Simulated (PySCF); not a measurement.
# The cost of calculations on C6H10ClFS

C6H10ClFS (SMILES CC(=S)C(Cl)CCCF) has 19 atoms, and is taken here as neutral and with spin multiplicity 1. An NMR calculation at the PBE0/pcSseg-1 level (217 basis functions) needed 96 s in PySCF, on 1 thread of an Arm Neoverse N1. Every run below took under five minutes.

Neighbour distances include: C–Cl 1.81 Å, C–S 1.62 Å, C–F 1.38 Å, C–C 1.49 to 1.52 Å. NMR calculations, run with PySCF 2.14.0 (with in-house routines). Settings: pcSseg-1 (217 functions); density fitting. Hardware for each run: 1 thread of an Arm Neoverse N1.
- B97-2: 70 s; mean C shielding 95.5 ppm, mean H shielding 28.39 ppm, HOMO–LUMO gap 3.93 eV
- PBE0 (also field gradients, a triplet excitation and fields on a grid): 96 s; mean C shielding 94.8 ppm, mean H shielding 28.28 ppm, HOMO–LUMO gap 4.23 eV

No cost ratio is given, since the runs differ in settings.

Times are wall-clock times, each measured once on a shared host, where other jobs can slow it. Results belong to these settings; their convergence is not shown here.
